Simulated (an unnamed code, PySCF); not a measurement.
# C7H4BrN: results and run times by method

C7H4BrN (SMILES N#Cc1cccc(Br)c1) has 13 atoms, and is taken here as neutral and with spin multiplicity 1. A run at the CCSD(T)/def2-SVP level (164 basis functions) finished in 79 s in the unnamed code, on 4 threads of an Arm Neoverse V1.

Neighbour distances: C–Br 1.88 Å, C–N 1.16 Å, C–C 1.39 to 1.43 Å, C–H 1.09 Å. Single points, run with the unnamed code. Hardware for each run: 4 threads of an Arm Neoverse V1.

| Method | Basis | Energy (hartree) | Correlation energy (hartree) | Wall time | Notes |
| --- | --- | --- | --- | --- | --- |
| MP2 | def2-TZVPP (352 functions) | −2895.92127 | −1.54455 | 16 s | 17 frozen orbitals |
| CCSD(T) | def2-SVP (164 functions) | −2895.06882 | −1.36513 | 79 s | 17 frozen orbitals |

No cost ratio is given, since the runs differ in settings.

Another geometry was used too. Neighbour distances: C–Br 1.91 Å, C–N 1.15 Å, C–C 1.38 to 1.42 Å, C–H 1.08 Å. TDDFT calculation with polarisability, run with PySCF 2.14.0 (with in-house routines). Settings: def2-SVPD (233 functions); density fitting; PBE0 (6 singlets and 2 triplets). Result: lowest singlet excitation 4.84 eV, HOMO–LUMO gap 5.79 eV.

Neighbour distances: C–Br 1.91 Å, C–N 1.15 Å, C–C 1.38 to 1.42 Å, C–H 1.08 Å. Single point, run with the unnamed code. Settings: def2-SVP (164 functions); no search from other starts. r²SCAN-D4 took 8.4 s on 2 threads of an Intel Xeon at 2.5 GHz (Skylake/Cascade Lake). Result: energy −2897.29990 hartree, HOMO–LUMO gap 4.26 eV.

The CCSD(T)/def2-SVP run was launched with `dft run input.yaml --threads 4 --pin off --max-ram 7830MiB --events-out events.jsonl --progress --plain --runs-dir runs`.

Each time is the wall time of a single run on a host shared with other jobs, which makes it rough. The unnamed code was a development build of December 2026, and later builds may differ in speed. Unless noted, its times include a search for a lower state from other starts. Results belong to these settings; their convergence is not shown here.
